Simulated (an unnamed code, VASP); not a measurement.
# What HSE06 cost for Ba5Sr11O16

The system is a periodic cell of composition Ba5Sr11O16. A run at the HSE06 level (64 atoms, 1×1×1 k mesh) finished in 27 s in the unnamed code, on one NVIDIA GB300 GPU and 8 threads of an Arm Neoverse V2.

Cell: 64 atoms, space group P1, edges of 10.442 Å, angles of 90°, 17.79 Å³ per atom. Single point with forces, populations and analysis of states, run with the unnamed code. Settings: plane waves to 420 eV with PAW; a 1×1×1 k mesh; no spin polarisation. HSE06 took 27 s on one NVIDIA GB300 GPU and 8 threads of an Arm Neoverse V2. Result: gap 3.74 eV, largest force 0.106 eV/Å.

The cell is the same as above. Single point with forces and stress, computed with VASP 6.6.1. Settings: plane waves to 520 eV with PAW (Ba_sv, O, Sr_sv); a 1×1×1 shifted k mesh; no spin polarisation; PBEsol. Result: gap 4.22 eV, pressure 1.2 GPa, largest force 0.112 eV/Å.

Times are wall-clock times, each measured once on a host shared with other jobs, which makes it rough. Other jobs may have used the GPU too. The unnamed code was a development build of December 2026, and later builds may differ in speed. Gaps are read on the k mesh, which can miss the band edges. Results belong to these settings; their convergence is not shown here.
